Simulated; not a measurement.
# The cost of calculations on C2AlO

C2AlO (SMILES [O-]C#[C][Al]) has 4 atoms, and is taken here with a charge of −1 and with spin multiplicity 1. A run at the CCSD(T)/def2-TZVPPD level (162 basis functions) needed 26 s, on 2 threads of an AMD EPYC (Zen 3).

Neighbour distances: Al–C 1.84 Å, C–O 1.21 Å, C–C 1.28 Å. Single points, computed with an electronic-structure code. Each run used 2 threads of an AMD EPYC (Zen 3).

| Method | Basis | Energy (hartree) | Correlation energy (hartree) | HOMO–LUMO gap (eV) | Wall time | Notes |
| --- | --- | --- | --- | --- | --- | --- |
| PBE0 | def2-TZVPD (157 functions) | −393.64954 | – | 4.39 | 11 s | also forces |
| CCSD(T) | def2-TZVPPD (162 functions) | −393.20284 | −0.63946 | – | 26 s | 8 frozen orbitals |

No ratio is drawn from the two times, since the runs differ in settings.

Another geometry was used too. Neighbour distances: Al–C 1.87 Å, C–O 1.23 Å, C–C 1.25 Å. Single point, run with an electronic-structure code. Settings: def2-SVPD (87 functions); no search from other starts. r²SCAN-D4 took 5.7 s on 2 threads of an AMD EPYC (Zen 3). Result: energy −393.57825 hartree.

A busy host probably lengthened the run of r²SCAN-D4.

The CCSD(T)/def2-TZVPPD run was launched with `dft run input.yaml --threads 2 --pin off --max-ram 4350MiB --events-out events.jsonl --progress --plain --runs-dir runs`.

Each time is the wall time of a single run on a host shared with other jobs, which makes it rough. The times of the program are those of a development build of December 2026. Unless noted, its times include a search for a lower state from other starts. Results belong to these settings; their convergence is not shown here.
